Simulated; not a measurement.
# CH5FMoN2O at 2 levels of theory: results, times and hardware

CH5FMoN2O has 11 atoms, and is taken here as neutral and with spin multiplicity 1. A run at the r²SCAN-D4/def2-SVP level (126 basis functions) took 5.1 s, on 2 threads of an AMD EPYC 7R43 (Zen 3).

Neighbour distances include: Mo–F 1.84 Å, Mo–N 1.73 to 2.04 Å, Mo–C 2.20 Å, C–O 1.31 Å. Single points, computed with an electronic-structure code. Hardware for each run: 2 threads of an AMD EPYC 7R43 (Zen 3).

| Method | Basis | Energy (hartree) | HOMO–LUMO gap (eV) | Wall time | Notes |
| --- | --- | --- | --- | --- | --- |
| r²SCAN-D4 | def2-SVP (126 functions) | −393.47382 | 2.49 | 5.1 s | no search from other starts; core potential |
| HF | STO-3G (57 functions) | −4255.56597 | – | 1.3 s |  |

No ratio is drawn from the two times, since the runs differ in settings.

The r²SCAN-D4/def2-SVP run was launched with `dft run input.yaml --threads 2 --pin off --max-ram 6090MiB --events-out events.jsonl --progress --plain --runs-dir runs`.

Times are wall-clock times, each measured once on a host shared with other jobs, which makes it rough. The program was a development build of December 2026, and later builds may differ in speed. Unless noted, its times include a search for a lower state from other starts. The results hold for the settings shown, and need not be converged.
